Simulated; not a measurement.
# The cost of calculations on WSi2

WSi2 has 3 atoms, and is taken here with a charge of +1 and with spin multiplicity 2. A run at the CCSD(T)/def2-TZVPP level (140 basis functions) took 22 s, on 4 threads of an Arm Neoverse V1, building on an earlier run. Every run below took under a minute.

Neighbour distances: W–Si 2.24 Å, Si–Si 2.50 Å. Single points, run with an electronic-structure code. Settings: unrestricted; core potential. Hardware for each run: 4 threads of an Arm Neoverse V1.

| Method | Basis | Energy (hartree) | Correlation energy (hartree) | Wall time | Notes |
| --- | --- | --- | --- | --- | --- |
| PBE-D4 | def2-TZVP (114 functions) | −645.44679 | – | 4.6 s | no search from other starts; started from an earlier run |
| r²SCAN-D4 | def2-TZVP (114 functions) | −645.66273 | – | 13 s | no search from other starts; started from an earlier run |
| PBE0-D4 | def2-TZVP (114 functions) | −645.42882 | – | 49 s |  |
| CCSD(T) | def2-TZVPP (140 functions) | −644.51813 | −0.63184 | 22 s | 10 frozen orbitals; no search from other starts; started from an earlier run |

No ratio to PBE-D4/def2-TZVP is drawn for r²SCAN-D4/def2-TZVP, PBE0-D4/def2-TZVP or CCSD(T)/def2-TZVPP, because of different settings or a start from an earlier run. ⟨S²⟩ of the unrestricted determinant reaches 2.71, against 0.75 for a pure spin state. The T1 diagnostic reaches 0.085, so coupled cluster is less dependable here than usual.

The CCSD(T)/def2-TZVPP run was launched with `dft run in.yaml --threads 4 --pin off --events-out ev --progress --plain --max-ram 3916MiB`.

Times are wall-clock times, each measured once on a host shared with other jobs, which makes it rough. The times of the program are those of a development build of December 2026. Unless noted, its times include a search for a lower state from other starts. The results hold for the settings shown, and need not be converged.
